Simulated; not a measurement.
The cost of calculations on WZn15Sn16P32

The system is a supercell of composition WZn15Sn16P32 with a charge of +1 per cell. A run at the HSE06 level (64 atoms, 1×1×1 shifted k mesh) took 91 s, on one NVIDIA GB300 GPU and 8 threads of an Arm Neoverse V2. Every run below took under five minutes.

Cell: 64 atoms, edges of 11.244, 11.244 and 11.281 Å, angles of 90°, 22.28 Å³ per atom. Single point with forces, populations and analysis of states, computed with an electronic-structure code. Settings: plane waves to 420 eV with PAW; a 1×1×1 shifted k mesh; spin-polarised; symmetry off. HSE06 took 91 s on one NVIDIA GB300 GPU and 8 threads of an Arm Neoverse V2. Result: largest force 0.480 eV/Å.

At one k point in this cell, the results of HSE06 may be off.

Starting cell: 64 atoms, edges of 11.244, 11.244 and 11.281 Å, angles of 90°, 22.28 Å³ per atom. Its atoms' positions may differ from those above. Relaxation of the atoms, run with an electronic-structure code. Further output: populations. Settings: plane waves to 420 eV with PAW; a 1×1×1 shifted k mesh; spin-polarised; symmetry off. PBEsol took 12 s on one NVIDIA GB300 GPU and 8 threads of an Arm Neoverse V2. Result: gap 0.20 eV, net moment 1.00 μB.

The HSE06 run was launched with:
    dft run in.yaml --threads 8 --pin off --max-ram 118750MiB --runs-dir r --events-out ev --progress --plain --backend cuda --devices 0,

Each time is the wall time of a single run on a host shared with other jobs, which makes it rough. Other jobs may have used the GPU too. The times of the program are those of a development build of December 2026. With spin, its times can include a search for a lower state. Gaps lie between the cell's highest filled and lowest empty level on the k mesh. Results belong to these settings; their convergence is not shown here.
